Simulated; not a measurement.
Timings for C2H5BrLiSi: r²SCAN, CCSD(T) and more

C2H5BrLiSi (SMILES C[Si]12[Br]->[Li]1[CH2]2) has 10 atoms, and is taken here as neutral and with spin multiplicity 2. A run at the CCSD(T)/def2-SVP level (112 basis functions) finished in 89 s, on 2 threads of an Intel Xeon at 2.5 GHz (Skylake/Cascade Lake). Every run below took under five minutes.

Neighbour distances include: Si–Br 2.51 Å, Li–Br 2.41 Å, Si–C 1.82 to 1.91 Å, Li–Si 2.72 Å. Single points, run with an electronic-structure code. Settings: unrestricted. Each run used 2 threads of an Intel Xeon at 2.5 GHz (Skylake/Cascade Lake).

Method   Basis                       Energy (hartree)  Correlation energy (hartree)  Dipole (D)  Wall time  Notes
PBE0     def2-TZVPD (236 functions)  −2949.92868       –                             3.40        38 s       also forces
MP2      def2-TZVPP (241 functions)  −2948.29588       −0.77489                      –           24 s       16 frozen orbitals
CCSD(T)  def2-SVP (112 functions)    −2947.67776       −0.66850                      –           89 s       16 frozen orbitals

No ratio to PBE0/def2-TZVPD is drawn for MP2/def2-TZVPP or CCSD(T)/def2-SVP, since the runs differ in settings.

Another geometry was used too. Neighbour distances include: Si–Br 2.69 Å, Li–Br 2.39 Å, Si–C 1.83 to 1.91 Å, Li–Si 2.80 Å. Single point, computed with an electronic-structure code. Settings: def2-SVP (112 functions); unrestricted; no search from other starts. r²SCAN-D4 took 8.7 s on 2 threads of an Intel Xeon at 2.5 GHz (Skylake/Cascade Lake). Result: energy −2949.86776 hartree.

The CCSD(T)/def2-SVP run was launched with:
    dft run input.yaml --threads 2 --pin off --max-ram 4350MiB --events-out events.jsonl --progress --plain --runs-dir runs

Each time is the wall time of a single run on a shared host, where other jobs can slow it. The times of the program are those of a development build of December 2026. Unless noted, its times include a search for a lower state from other starts. Results belong to these settings; their convergence is not shown here.
